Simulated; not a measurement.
# CH4GeNZn: results and run times by method

CH4GeNZn has 8 atoms, and is taken here with a charge of +1 and with spin multiplicity 1. A run at the r²SCAN-D4/def2-SVP level (111 basis functions) finished in 1.1 s, on 2 threads of an Intel Xeon 6975P-C (Granite Rapids). Every run below took under ten seconds.

Neighbour distances include: Zn–Ge 2.42 Å, Ge–C 2.07 Å, C–N 1.16 Å, Ge–H 1.61 Å. No bond of normal length joins CH2GeNZn, H and H, which come within 0.83 Å. Single points, computed with an electronic-structure code. Each run used 2 threads of an Intel Xeon 6975P-C (Granite Rapids).
- r²SCAN-D4 (def2-SVP, 111 functions; no search from other starts): 1.1 s; energy −3950.65500 hartree, HOMO–LUMO gap 3.07 eV
- HF (STO-3G, 50 functions): 0.86 s; energy −3902.20156 hartree

No cost ratio is given, since the runs differ in settings.

The r²SCAN-D4/def2-SVP run was launched with `dft run input.yaml --threads 2 --pin off --max-ram 4350MiB --events-out events.jsonl --progress --plain --runs-dir runs`.

Times are wall-clock times, each measured once on a host shared with other jobs, which makes it rough. The program was a development build of December 2026, and later builds may differ in speed. Unless noted, its times include a search for a lower state from other starts. The results hold for the settings shown, and need not be converged.
